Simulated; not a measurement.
# C2H8CdN2: results and run times by method

C2H8CdN2 has 13 atoms, and is taken here as neutral and with spin multiplicity 3, which need not be its ground state. A run at the r²SCAN-D4/def2-SVP level (127 basis functions) needed 4.8 s, on 2 threads of an Arm Neoverse V2.

Neighbour distances include: Cd–C 2.58 Å, N–N 1.37 Å, C–N 1.43 Å, N–H 1.01 to 1.02 Å. No bond of normal length joins CH5N2 and CH3Cd, which come within 2.69 Å. Single points, computed with an electronic-structure code. Settings: unrestricted. Each run used 2 threads of an Arm Neoverse V2.

| Method | Basis | Energy (hartree) | Wall time | Notes |
| --- | --- | --- | --- | --- |
| r²SCAN-D4 | def2-SVP (127 functions) | −357.93841 | 4.8 s | no search from other starts; core potential |
| HF | STO-3G (55 functions) | −5598.38800 | 0.99 s |  |

No cost ratio is given, since the runs differ in settings.

The r²SCAN-D4/def2-SVP run was launched with `dft run input.yaml --threads 2 --pin off --max-ram 6090MiB --events-out events.jsonl --progress --plain --runs-dir runs`.

Each time is the wall time of a single run on a host shared with other jobs, which makes it rough. The times of the program are those of a development build of December 2026. Unless noted, its times include a search for a lower state from other starts. The results hold for the settings shown, and need not be converged.
